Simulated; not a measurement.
# The cost of calculations on CH6BNOS

CH6BNOS has 11 atoms, and is taken here as neutral and with spin multiplicity 1. A run at the CCSD(T)/def2-TZVPP level (250 basis functions) needed 3.9 min, on 4 threads of an Arm Neoverse N1. Every run below took under five minutes.

Neighbour distances include: B–S 1.91 Å, C–O 1.32 Å, C–N 1.30 Å, B–C 1.59 Å. Single points, run with an electronic-structure code. Hardware for each run: 4 threads of an Arm Neoverse N1.

| Method | Basis | Energy (hartree) | Correlation energy (hartree) | HOMO–LUMO gap (eV) | Dipole (D) | Wall time | Notes |
| --- | --- | --- | --- | --- | --- | --- | --- |
| BLYP-D4 | def2-TZVPP (250 functions) | −594.80587 | – | 3.41 | – | 3.5 s |  |
| revPBE-D4 | def2-TZVPP (250 functions) | −594.75225 | – | 3.50 | – | 3.5 s |  |
| B97M-V | def2-TZVPP (250 functions) | −594.73422 | – | 4.11 | – | 14 s |  |
| r²SCAN-D4 | def2-TZVPP (250 functions) | −594.72502 | – | 3.94 | 4.95 | 8.0 s | also forces |
| BHLYP-D4 | def2-TZVPP (250 functions) | −594.75298 | – | 7.98 | – | 4.6 s |  |
| HSE06-D4 | def2-TZVPP (250 functions) | −594.48137 | – | 4.93 | – | 5.5 s |  |
| PBE0-D4 | def2-TZVPP (250 functions) | −594.49970 | – | 5.72 | – | 4.6 s |  |
| B2PLYP | def2-TZVPP (250 functions) | −594.57160 | – | – | – | 9.0 s | 9 frozen orbitals |
| MP2 | def2-QZVPP (478 functions) | −593.99606 | −0.97164 | – | – | 36 s | 9 frozen orbitals |
| RPA@PBE | def2-TZVPP (250 functions) | −594.42041 | −1.47705 | – | – | 9.0 s | 9 frozen orbitals |
| CCSD(T) | def2-TZVPP (250 functions) | −593.99113 | −0.98686 | – | – | 3.9 min | 9 frozen orbitals |

At the same numerical settings on the same kind of machine, B2PLYP/def2-TZVPP took about 2.6 times as long as BLYP-D4/def2-TZVPP, RPA@PBE/def2-TZVPP about 2.6 times and CCSD(T)/def2-TZVPP about 67 times. No ratio to BLYP-D4/def2-TZVPP is drawn for r²SCAN-D4/def2-TZVPP or MP2/def2-QZVPP, since the runs differ in settings.

Times are wall-clock times, each measured once on a host shared with other jobs, which makes it rough. The times of the program are those of a development build of December 2026. Unless noted, its times include a search for a lower state from other starts. The results hold for the settings shown, and need not be converged.
